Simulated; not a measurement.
# How long does CCSD(T) take for C4H4BBrS?

C4H4BBrS (SMILES Bc1cc(Br)cs1) has 11 atoms, and is taken here as neutral and with spin multiplicity 1. A run at the CCSD(T)/def2-SVP level (140 basis functions) needed 97 s, on 2 threads of an AMD EPYC (Zen 3). Every run below took under five minutes.

Neighbour distances include: C–Br 1.89 Å, C–S 1.71 to 1.75 Å, C–C 1.38 to 1.41 Å, B–C 1.52 Å. Single points, computed with an electronic-structure code. Each one ran with 2 threads of an AMD EPYC (Zen 3).

| Method | Basis | Energy (hartree) | Correlation energy (hartree) | Wall time | Notes |
| --- | --- | --- | --- | --- | --- |
| MP2 | def2-TZVPP (301 functions) | −3149.65879 | −1.18093 | 40 s | 19 frozen orbitals |
| CCSD(T) | def2-SVP (140 functions) | −3148.86837 | −1.04420 | 97 s | 19 frozen orbitals |

No ratio is drawn from the two times, since the runs differ in settings.

Another geometry was used too. Neighbour distances include: C–Br 1.89 Å, C–S 1.70 to 1.75 Å, C–C 1.37 to 1.40 Å, B–C 1.52 Å. Single point, run with an electronic-structure code. Settings: def2-SVP (140 functions); no search from other starts. r²SCAN-D4 took 6.9 s on 2 threads of an AMD EPYC (Zen 3). Result: energy −3151.29711 hartree, HOMO–LUMO gap 3.45 eV.

The CCSD(T)/def2-SVP run was launched with `dft run input.yaml --threads 2 --pin off --max-ram 5220MiB --events-out events.jsonl --progress --plain --runs-dir runs`.

Times are wall-clock times, each measured once on a shared host, where other jobs can slow it. The times of the program are those of a development build of December 2026. Unless noted, its times include a search for a lower state from other starts. The results hold for the settings shown, and need not be converged.
